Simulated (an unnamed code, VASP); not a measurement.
How long does r²SCAN take for TiSnS4?

The system is a crystal of composition TiSnS4. A run at the r²SCAN level (6 atoms, 6×6×8 k mesh) needed 39 s in the unnamed code, on 1 thread of an Intel Xeon Platinum 8488C (Sapphire Rapids).

Starting cell: 6 atoms, space group Cmmm, edges of 5.912, 5.912 and 3.776 Å, angles of 90°, 90° and 90.5°, 22.00 Å³ per atom. Relaxation of cell and atoms, run with VASP 6.6.1. Settings: plane waves to 600 eV with PAW (S, Sn_d, Ti_sv); a 6×6×8 k mesh; no spin polarisation; PBE. Result: relaxed volume 21.93 Å³/atom, no gap.

A busy host probably lengthened the run of PBE.

Another cell: 6 atoms, space group Cmmm, edges of 5.982, 5.982 and 3.676 Å, angles of 90°, 90° and 90.8°, 21.92 Å³ per atom. Single point with forces and stress, computed with the unnamed code. Settings: plane waves to 500 eV with PAW; a 6×6×8 k mesh; no spin polarisation. r²SCAN took 39 s on 1 thread of an Intel Xeon Platinum 8488C (Sapphire Rapids). Result: no gap, pressure −1.8 GPa, largest force 0.284 eV/Å.

The r²SCAN run was launched with:
    dft run input.yaml --threads 1 --pin off --max-ram 2560MiB --backend cpu --events-out ev --progress --plain --runs-dir out

Each time is the wall time of a single run on a host shared with other jobs, which makes it rough. The times of the unnamed code are those of a development build of December 2026. The results hold for the settings shown, and need not be converged.
